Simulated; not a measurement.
The cost of calculations on Be4TeSe3

The system is a crystal of composition Be4TeSe3. A run at the r²SCAN level (8 atoms, 8×8×4 k mesh) took 38 s, on 1 thread of an Intel Xeon Platinum 8488C (Sapphire Rapids). Every run below took under a minute.

Cell: 8 atoms, space group P-4m2, edges of 3.754, 3.754 and 10.582 Å, angles of 90°, 18.65 Å³ per atom. Single points with forces and stress, computed with an electronic-structure code. Settings: no spin polarisation. Each one ran with 1 thread of an Intel Xeon Platinum 8488C (Sapphire Rapids).

Method  Basis        k mesh  Gap (eV)  Pressure (GPa)  Largest force (eV/Å)  Wall time
PBE     PAW, 420 eV  4×4×2   2.15      0.2             0.005                 5.2 s
r²SCAN  PAW, 500 eV  8×8×4   2.57      −0.6            0.014                 38 s

No ratio is drawn from the two times, since the runs differ in settings.

The r²SCAN run was launched with:
    dft run input.yaml --threads 1 --pin off --max-ram 2560MiB --backend cpu --events-out ev --progress --plain --runs-dir out

Each time is the wall time of a single run on a shared host, where other jobs can slow it. The program was a development build of December 2026, and later builds may differ in speed. Gaps are read on the k mesh, which can miss the band edges. Results belong to these settings; their convergence is not shown here.
